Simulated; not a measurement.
# Cu38Te2: results and run times by method

The system is a slab of composition Cu38Te2. A relaxation of the atoms at the r²SCAN level (40 atoms, 6×10×1 k mesh) needed 56 min, on 8 threads of an Arm Neoverse V2.

Starting cell: 40 atoms, edges of 7.669, 4.427 and 28.436 Å, angles of 90°. Relaxations of the atoms, computed with an electronic-structure code. Further output: fields on a grid. Settings: a 6×10×1 k mesh; no spin polarisation.
- LDA (plane waves to 420 eV with PAW): 29 min on 8 threads of an Intel Xeon Platinum 8488C (Sapphire Rapids); no gap
- PBE (plane waves to 420 eV with PAW): 16 min on 8 threads of an Intel Xeon Platinum 8259CL (Cascade Lake); no gap
- r²SCAN (plane waves to 500 eV with PAW): 56 min on 8 threads of an Arm Neoverse V2; no gap

No ratio to PBE is drawn for r²SCAN, since the runs differ in hardware and settings.

The r²SCAN run was launched with `dft run input.yaml --threads 8 --pin off --max-ram 30720MiB --backend cpu --events-out ev --progress --plain --runs-dir out`.

Each time is the wall time of a single run on a shared host, where other jobs can slow it. The program was a development build of December 2026, and later builds may differ in speed. The results hold for the settings shown, and need not be converged.
